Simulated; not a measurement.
# Timings for CH4AlCl3O: r²SCAN, CCSD(T) and more

CH4AlCl3O (SMILES [OH2+][Al-]([Cl])([Cl])[CH2]Cl) has 10 atoms, and is taken here as neutral and with spin multiplicity 1. A run at the CCSD(T)/def2-SVP level (120 basis functions) finished in 9.0 s, on 2 threads of an Intel Xeon 6975P-C (Granite Rapids). Every run below took under ten seconds.

Neighbour distances include: Al–Cl 2.11 to 2.13 Å, C–Cl 1.82 Å, Al–O 1.94 Å, Al–C 1.98 Å. Single points, computed with an electronic-structure code. Each run used 2 threads of an Intel Xeon 6975P-C (Granite Rapids).

| Method | Basis | Energy (hartree) | Correlation energy (hartree) | Wall time | Notes |
| --- | --- | --- | --- | --- | --- |
| MP2 | def2-TZVPP (286 functions) | −1736.84434 | −1.07254 | 6.3 s | 22 frozen orbitals |
| CCSD(T) | def2-SVP (120 functions) | −1735.95147 | −0.87452 | 9.0 s | 22 frozen orbitals |

No ratio is drawn from the two times, since the runs differ in settings.

Another geometry was used too. Neighbour distances include: Al–Cl 2.04 to 2.05 Å, C–Cl 1.82 Å, Al–O 1.92 Å, Al–C 2.06 Å. Single point, run with an electronic-structure code. Settings: def2-SVP (120 functions); no search from other starts. r²SCAN-D4 took 1.4 s on 2 threads of an Intel Xeon 6975P-C (Granite Rapids). Result: energy −1738.18672 hartree, HOMO–LUMO gap 6.35 eV.

The CCSD(T)/def2-SVP run was launched with `dft run input.yaml --threads 2 --pin off --max-ram 5220MiB --events-out events.jsonl --progress --plain --runs-dir runs`.

Each time is the wall time of a single run on a host shared with other jobs, which makes it rough. The program was a development build of December 2026, and later builds may differ in speed. Unless noted, its times include a search for a lower state from other starts. The results hold for the settings shown, and need not be converged.
